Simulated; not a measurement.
# What PBE and CCSD(T) cost for CH2LiN

CH2LiN has 5 atoms, and is taken here as neutral and with spin multiplicity 1. A run at the CCSD(T)/def2-TZVPP level (109 basis functions) took 3.8 s, on 2 threads of an Arm Neoverse V1.

Neighbour distances include: C–N 1.30 Å, Li–N 1.81 Å, Li–C 1.88 Å, N–H 1.02 Å. Single points, run with an electronic-structure code. Settings: def2-TZVPP (109 functions). Each one ran with 2 threads of an Arm Neoverse V1.
- PBE-D4: 0.80 s; energy −101.44296 hartree
- r²SCAN-D4: 1.8 s; energy −101.51994 hartree
- B3LYP-D4: 0.95 s; energy −101.59783 hartree
- PBE0-D4: 0.95 s; energy −101.44928 hartree, HOMO–LUMO gap 4.54 eV
- ωB97M-V: 3.6 s; energy −101.53908 hartree
- CCSD(T) (2 frozen orbitals): 3.8 s; energy −101.37326 hartree, correlation energy −0.44131 hartree

With matching settings and hardware, ωB97M-V took about 2.1 times as long as r²SCAN-D4, and CCSD(T) about 2.2 times. No ratio to r²SCAN-D4 is drawn for B3LYP-D4 or PBE0-D4, because of a very short run.

The CCSD(T) run was launched with `dft run in.yaml --threads 2 --pin off --events-out ev --progress --plain --max-ram 4352MiB`.

Times are wall-clock times, each measured once on a shared host, where other jobs can slow it. The times of the program are those of a development build of December 2026. Unless noted, its times include a search for a lower state from other starts. Results belong to these settings; their convergence is not shown here.
